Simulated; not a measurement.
Timings for Ti3Si5: PBE, MP2 and more

Ti3Si5 has 8 atoms, and is taken here as neutral and with spin multiplicity 3, which need not be its ground state. A run at the MP2/def2-TZVP level (320 basis functions) took 2.4 min, on 4 threads of an Arm Neoverse V1, building on an earlier run. Every run below took under five minutes.

Neighbour distances: Ti–Ti 2.19 to 2.75 Å, Ti–Si 2.47 to 2.69 Å, Si–Si 2.32 to 2.49 Å. Single points, run with an electronic-structure code. Settings: unrestricted; no search from other starts. Each run used 4 threads of an Arm Neoverse V1.

Method     Basis                      Energy (hartree)  Correlation energy (hartree)  Wall time  Notes
LDA        def2-TZVP (320 functions)  −3984.11240       –                             12 s       started from an earlier run
PBE-D4     def2-TZVP (320 functions)  −3994.53718       –                             27 s       started from an earlier run
r²SCAN-D4  def2-TZVP (320 functions)  −3995.64237       –                             3.0 min    started from an earlier run
HF         STO-3G (99 functions)      −3947.00101       –                             11 s
PBE0-D4    def2-TZVP (320 functions)  −3994.62464       –                             1.9 min    started from an earlier run
MP2        def2-TZVP (320 functions)  −3991.25031       −1.55548                      2.4 min    40 frozen orbitals; started from an earlier run

No ratio to PBE-D4/def2-TZVP is drawn for r²SCAN-D4/def2-TZVP, PBE0-D4/def2-TZVP or MP2/def2-TZVP, because of a start from an earlier run. ⟨S²⟩ of the unrestricted determinant reaches 5.00, against 2.00 for a pure spin state.

The MP2/def2-TZVP run was launched with:
    dft run in.yaml --threads 4 --pin off --events-out ev --progress --plain --max-ram 6963MiB

Each time is the wall time of a single run on a shared host, where other jobs can slow it. The program was a development build of December 2026, and later builds may differ in speed. Results belong to these settings; their convergence is not shown here.
